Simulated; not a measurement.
# How long does PBE0 take for Si2H6OCl2?

Si2H6OCl2 has 11 atoms, and is taken here as neutral and with spin multiplicity 1. A geometry optimisation at the PBE0-D4/def2-SVP level (116 basis functions) needed 43 s, on 4 threads of an Arm Neoverse V1. Every run below took under a minute.

Neighbour distances at the start: Si–Cl 2.04 to 2.06 Å, Si–O 1.66 Å, Si–H 1.47 to 1.50 Å, O–H 0.97 Å. No bond of normal length joins SiH2OCl2 and SiH4, which come within 2.22 Å. Geometry optimisation, computed with an electronic-structure code. Settings: def2-SVP (116 functions). PBE0-D4 took 43 s on 4 threads of an Arm Neoverse V1. Result: energy −1577.18512 hartree, dipole 1.18 D.

Neighbour distances at the start: Si–Cl 2.07 Å, Si–O 1.71 Å, Si–H 1.44 to 1.49 Å, O–H 0.97 Å. No bond of normal length joins SiH2OCl2 and SiH4, which come within 1.63 Å. Geometry optimisation, run with an electronic-structure code. Settings: def2-SVP (116 functions). B3LYP-D4 took 31 s on 2 threads of an Intel Xeon 6975P-C (Granite Rapids). Result: energy −1577.89866 hartree, dipole 0.80 D.

The PBE0-D4 run was launched with `dft run input.yaml --threads 4 --pin off --max-ram 5120MiB --backend cpu --events-out ev --progress --plain --runs-dir out`.

Times are wall-clock times, each measured once on a host shared with other jobs, which makes it rough. The program was a development build of December 2026, and later builds may differ in speed. Unless noted, its times include a search for a lower state from other starts. The results hold for the settings shown, and need not be converged.
